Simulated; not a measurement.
# What PBE and CCSD(T) cost for KH2

KH2 has 3 atoms, and is taken here as neutral and with spin multiplicity 2. A run at the CCSD(T)/def2-TZVPPD level (70 basis functions) needed 0.85 s, on 4 threads of an Arm Neoverse V2, building on an earlier run. Every run below took under ten seconds.

Neighbour distances: K–H 2.52 Å. Single points, run with an electronic-structure code. Settings: unrestricted. Each run used 4 threads of an Arm Neoverse V2.
- PBE-D4 (def2-TZVPD, 54 functions; no search from other starts; started from an earlier run): 0.45 s; energy −600.77627 hartree
- r²SCAN-D4 (def2-TZVPD, 54 functions; no search from other starts; started from an earlier run): 1.1 s; energy −600.95925 hartree
- PBE0-D4 (def2-TZVPD, 54 functions): 0.45 s; energy −600.81586 hartree
- CCSD(T) (def2-TZVPPD, 70 functions; 5 frozen orbitals; no search from other starts; started from an earlier run): 0.85 s; energy −600.39022 hartree, correlation energy −0.21239 hartree

No ratio to PBE-D4/def2-TZVPD is drawn for r²SCAN-D4/def2-TZVPD, PBE0-D4/def2-TZVPD or CCSD(T)/def2-TZVPPD, because of different settings or a start from an earlier run. The T1 diagnostic reaches 0.083, so coupled cluster is less dependable here than usual.

The CCSD(T)/def2-TZVPPD run was launched with `dft run in.yaml --threads 4 --pin off --events-out ev --progress --plain --max-ram 3916MiB`.

Each time is the wall time of a single run on a host shared with other jobs, which makes it rough. The times of the program are those of a development build of December 2026. Unless noted, its times include a search for a lower state from other starts. Results belong to these settings; their convergence is not shown here.
